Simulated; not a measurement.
# ZrN2 at 10 levels of theory: results, times and hardware

ZrN2 has 3 atoms, and is taken here with a charge of +1 and with spin multiplicity 4, which need not be its ground state. A run at the CCSDT(Q)/def2-SVP level (59 basis functions) took 17 s, on one NVIDIA H100 GPU and 2 threads of an AMD EPYC 7R13 (Zen 3). Every run below took under a minute.

Neighbour distances: Zr–N 2.24 Å, N–N 1.13 Å. Single points, run with an electronic-structure code. Settings: unrestricted; core potential.

| Method | Basis | Energy (hartree) | Correlation energy (hartree) | Wall time | Hardware | Notes |
| --- | --- | --- | --- | --- | --- | --- |
| PBE | def2-SVP (59 functions) | −156.00698 | – | 19 s | 1 thread, AMD EPYC 7R13 (Zen 3) |  |
| r²SCAN | def2-SVP (59 functions) | −156.08127 | – | 47 s | 1 thread, AMD EPYC 7R13 (Zen 3) |  |
| HF | def2-SVP (59 functions) | −155.06327 | – | 3.7 s | 1 thread, AMD EPYC 7R13 (Zen 3) |  |
| B3LYP | def2-SVP (59 functions) | −156.12449 | – | 10 s | 1 thread, AMD EPYC 7R13 (Zen 3) |  |
| PBE0 | def2-SVP (59 functions) | −155.97896 | – | 6.5 s | 1 thread, AMD EPYC 7R13 (Zen 3) |  |
| ωB97M-V | def2-SVP (59 functions) | −156.00243 | – | 22 s | 1 thread, AMD EPYC 7R13 (Zen 3) |  |
| B2PLYP | def2-SVP (59 functions) | −155.85663 | – | 9.0 s | 1 thread, AMD EPYC 7R13 (Zen 3) | 6 frozen orbitals |
| RPA@PBE | def2-SVP (59 functions) | −155.57775 | −0.54475 | 19 s | 1 thread, AMD EPYC 7R13 (Zen 3) | 6 frozen orbitals |
| CCSD(T) | def2-SVP (59 functions) | −155.42569 | −0.36242 | 45 s | 1 thread, AMD EPYC 7R13 (Zen 3) | 6 frozen orbitals |
| CCSD(T) | def2-TZVPP (118 functions) | −155.65159 | −0.43619 | 36 s | 1 × NVIDIA H100 + 2 threads, AMD EPYC 7R13 (Zen 3) | 6 frozen orbitals; also forces |
| CCSDT(Q) | def2-SVP (59 functions) | −155.42821 | −0.36493 | 17 s | 1 × NVIDIA H100 + 2 threads, AMD EPYC 7R13 (Zen 3) | 6 frozen orbitals |

No ratio to PBE/def2-SVP is drawn for the higher levels, because of different hardware or settings or searches for a lower state. CCSDT(Q)/def2-SVP lies 2.52 millihartree below CCSD(T)/def2-SVP.

The CCSDT(Q)/def2-SVP run was launched with `dft run in.yaml --threads 2 --pin off --events-out ev --progress --plain --max-ram 24576MiB --backend cuda --devices 0, --max-vram 18GiB`.

Each time is the wall time of a single run on a host shared with other jobs, which makes it rough. Other jobs may have used the GPU too. The times of the program are those of a development build of December 2026. Unless noted, its times include a search for a lower state from other starts. The results hold for the settings shown, and need not be converged.
